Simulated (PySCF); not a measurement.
# The cost of calculations on CH12OSi4

CH12OSi4 (SMILES C[SiH2][SiH2][SiH2]O[SiH3]) has 18 atoms, and is taken here as neutral and with spin multiplicity 1. An NMR calculation at the B97-2/pcSseg-1 level (190 basis functions) took 82 s in PySCF, on 1 thread of an Intel Xeon at 2.5 GHz. Every run below took under five minutes.

Neighbour distances include: Si–Si 2.31 to 2.33 Å, Si–O 1.61 to 1.63 Å, Si–C 1.90 Å, Si–H 1.46 to 1.48 Å. NMR calculation, run with PySCF 2.14.0 (with in-house routines). Settings: pcSseg-1 (190 functions); density fitting; continuum solvent, dimethylsulfoxide. B97-2 took 82 s on 1 thread of an Intel Xeon at 2.5 GHz. Result: mean C shielding 193.6 ppm, mean H shielding 28.38 ppm, HOMO–LUMO gap 6.98 eV.

Another geometry was used too. Neighbour distances include: Si–Si 2.34 Å, Si–O 1.66 to 1.67 Å, Si–C 1.91 Å, Si–H 1.45 to 1.48 Å. NMR calculation, run with PySCF 2.14.0 (with in-house routines). Settings: pcSseg-1 (190 functions); density fitting; continuum solvent, acetone. BLYP took 43 s on 1 thread of an Intel Xeon at 2.5 GHz. Result: mean C shielding 182.7 ppm, mean H shielding 28.18 ppm, HOMO–LUMO gap 5.22 eV.

Each time is the wall time of a single run on a host shared with other jobs, which makes it rough. Results belong to these settings; their convergence is not shown here.
